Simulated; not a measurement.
# CH3AlOS at 2 levels of theory: results, times and hardware

CH3AlOS has 7 atoms, and is taken here as neutral and with spin multiplicity 1. A run at the PBE0-D4/def2-TZVP level (154 basis functions) took 9.3 s, on 1 thread of an Arm Neoverse N1. Every run below took under a minute.

Neighbour distances: Al–S 2.11 Å, S–O 1.81 Å, Al–O 1.71 Å, C–H 1.09 Å. No bond of normal length joins CH3 and AlSO, which come within 2.79 Å. Single point with forces, computed with an electronic-structure code. Settings: def2-TZVP (154 functions). PBE0-D4 took 9.3 s on 1 thread of an Arm Neoverse N1. Result: energy −755.38075 hartree, dipole 4.18 D.

Neighbour distances at the start: Al–S 1.81 Å, S–O 2.11 Å, Al–O 1.71 Å, C–H 1.09 Å. No bond of normal length joins CH3 and AlSO, which come within 1.92 Å. Geometry optimisation, run with an electronic-structure code. Settings: def2-SVP (79 functions). PBE-D4 took 20 s on 2 threads of an Arm Neoverse V2. Result: energy −755.08808 hartree, dipole 4.68 D.

The PBE0-D4/def2-TZVP run was launched with `dft run input.yaml --threads 1 --pin off --max-ram 2560MiB --backend cpu --events-out ev --progress --plain --runs-dir out`.

Times are wall-clock times, each measured once on a host shared with other jobs, which makes it rough. The program was a development build of December 2026, and later builds may differ in speed. Unless noted, its times include a search for a lower state from other starts. The results hold for the settings shown, and need not be converged.
